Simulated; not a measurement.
What RPBE and RPA@HF cost for C2H7FGaNO

C2H7FGaNO (SMILES CC(F)[O][GaH][NH2]) has 13 atoms, and is taken here as neutral and with spin multiplicity 3, which need not be its ground state. A run at the RPA@HF/def2-TZVPP level (301 basis functions) took 11 s, on one NVIDIA H100 GPU and 2 threads of an AMD EPYC 7R13 (Zen 3). Every run below took under five minutes.

Neighbour distances include: Ga–O 1.81 Å, Ga–N 1.80 Å, C–F 1.41 Å, C–O 1.36 Å. Single points, run with an electronic-structure code. Settings: unrestricted. Each one ran with 2 threads of an AMD EPYC 7R13 (Zen 3).

Method  Basis                        Energy (hartree)  Dipole (D)  Wall time  Notes
RPBE    def2-mTZVP (157 functions)   −2234.96507       3.30        17 s       also forces
ωB97X   aug-cc-pVDZ (214 functions)  −2234.91779       –           1.9 min

No cost ratio is given, since the runs differ in settings.

Another geometry was used too. Neighbour distances include: Ga–O 1.76 Å, Ga–N 1.88 Å, C–F 1.46 Å, C–O 1.30 Å. The geometry need not be a minimum. Single point, computed with an electronic-structure code. Settings: def2-TZVPP (301 functions); unrestricted. RPA@HF (14 frozen orbitals) took 11 s on one NVIDIA H100 GPU and 2 threads of an AMD EPYC 7R13 (Zen 3). Result: energy −2233.17880 hartree, correlation energy −1.44075 hartree.

The RPA@HF/def2-TZVPP run was launched with:
    dft run in.yaml --threads 2 --pin off --events-out ev --progress --plain --max-ram 32768MiB --backend cuda --devices 0, --max-vram 18GiB

Each time is the wall time of a single run on a host shared with other jobs, which makes it rough. Other jobs may have used the GPU too. The times of the program are those of a development build of December 2026. Unless noted, its times include a search for a lower state from other starts. The results hold for the settings shown, and need not be converged.
